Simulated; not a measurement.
# The cost of calculations on NbS3

NbS3 has 4 atoms, and is taken here with a charge of −1 and with spin multiplicity 1. A run at the CCSD(T)/def2-TZVPPD level (209 basis functions) finished in 83 s, on 4 threads of an Arm Neoverse V2, building on an earlier run. Every run below took under five minutes.

Neighbour distances: Nb–S 2.22 Å. Single points, computed with an electronic-structure code. Settings: no search from other starts. Each run used 4 threads of an Arm Neoverse V2.

| Method | Basis | Energy (hartree) | Correlation energy (hartree) | HOMO–LUMO gap (eV) | Wall time | Notes |
| --- | --- | --- | --- | --- | --- | --- |
| PBE-D4 | def2-TZVPD (178 functions) | −1251.35750 | – | 0.87 | 1.6 s | core potential; started from an earlier run |
| r²SCAN-D4 | def2-TZVPD (178 functions) | −1251.78203 | – | 1.25 | 4.3 s | core potential; started from an earlier run |
| HF | STO-3G (54 functions) | −4895.53257 | – | 8.59 | 0.25 s |  |
| B3LYP-D4 | def2-TZVPD (178 functions) | −1251.90086 | – | 2.13 | 2.8 s | core potential; started from an earlier run |
| HSE06-D4 | def2-TZVPD (178 functions) | −1251.37298 | – | 1.88 | 2.4 s | core potential; started from an earlier run |
| PBE0-D4 | def2-TZVPD (178 functions) | −1251.39472 | – | 2.63 | 2.7 s | core potential; started from an earlier run |
| MP2 | def2-TZVPD (178 functions) | −1250.12358 | −0.95588 | – | 2.0 s | 15 frozen orbitals; core potential; started from an earlier run |
| RPA@PBE | def2-TZVPD (178 functions) | −1250.50962 | −1.41063 | – | 3.7 s | 15 frozen orbitals; core potential; started from an earlier run |
| CCSD(T) | def2-TZVPPD (209 functions) | −1250.24517 | −1.07376 | – | 83 s | 15 frozen orbitals; core potential; started from an earlier run |

No ratio to PBE-D4/def2-TZVPD is drawn for the higher levels, because of different settings or a start from an earlier run. The highest filled level lies above zero in at least one run, where the extra charge is then held only by the finite basis.

The CCSD(T)/def2-TZVPPD run was launched with `dft run in.yaml --threads 4 --pin off --events-out ev --progress --plain --max-ram 3916MiB`.

Each time is the wall time of a single run on a host shared with other jobs, which makes it rough. The program was a development build of December 2026, and later builds may differ in speed. The results hold for the settings shown, and need not be converged.
